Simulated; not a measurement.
# What r²SCAN and PBE0 cost for GeSi2H6Cl2

GeSi2H6Cl2 (SMILES [SiH3][GeH2][SiH](Cl)Cl) has 11 atoms, and is taken here as neutral and with spin multiplicity 3, which need not be its ground state. A run at the PBE0/def2-SVPD level (188 basis functions) needed 79 s, on 2 threads of an Arm Neoverse V2. Every run below took under five minutes.

Neighbour distances: Ge–Si 2.37 to 2.38 Å, Si–Cl 2.07 Å, Ge–H 1.54 Å, Si–H 1.49 Å. Single point, run with an electronic-structure code. Settings: def2-SVPD (188 functions); unrestricted. PBE0 took 79 s on 2 threads of an Arm Neoverse V2. Result: energy −3578.36983 hartree.

Another geometry was used too. Neighbour distances: Ge–Si 2.34 to 2.35 Å, Si–Cl 2.02 Å, Ge–H 1.51 Å, Si–H 1.46 Å. Single point, run with an electronic-structure code. Settings: def2-SVP (134 functions); unrestricted; no search from other starts. r²SCAN-D4 took 11 s on 2 threads of an Arm Neoverse V2. Result: energy −3579.04686 hartree.

The PBE0/def2-SVPD run was launched with `dft run input.yaml --threads 2 --pin off --max-ram 6090MiB --events-out events.jsonl --progress --plain --runs-dir runs`.

Each time is the wall time of a single run on a host shared with other jobs, which makes it rough. The times of the program are those of a development build of December 2026. Unless noted, its times include a search for a lower state from other starts. The results hold for the settings shown, and need not be converged.
